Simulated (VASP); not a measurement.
# AmTe at 2 levels of theory: results, times and hardware

The system is a crystal of composition AmTe. A run at the HSE06 level (2 atoms, 4×4×4 k mesh) took 50 min in VASP, with 1 MPI rank on an Intel Xeon Platinum 8375C (Ice Lake).

Cell: 2 atoms, space group F-43m, edges of 5.210 Å, angles of 60°, 50.01 Å³ per atom. Single points with populations, run with VASP 6.6.1. Settings: spin-polarised.
- PBE+U (plane waves to 510 eV with PAW (Am, Te); 6×6×6 mesh; U = 4 eV on Am; also fields on a grid): 88 s with 1 MPI rank on an Intel Xeon Platinum 8488C (Sapphire Rapids); gap 1.62 eV, pressure −0.1 GPa, net moment 7.00 μB
- HSE06 (plane waves to 400 eV with PAW (Am, Te); 4×4×4 mesh): 50 min with 1 MPI rank on an Intel Xeon Platinum 8375C (Ice Lake); gap 1.54 eV, pressure −0.7 GPa, net moment 7.00 μB

No cost ratio is given, since the runs differ in hardware and settings. The time of HSE06 includes a first step with PBE, which took 52 s.

Each step of the HSE06 run was launched with `mpirun -np 1 vasp_std > vasp.out`.

Times are wall-clock times, each measured once on a shared host, where other jobs can slow it. Gaps are read on the k mesh, which can miss the band edges. Some runs may not have reached the lowest state. Results belong to these settings; their convergence is not shown here.
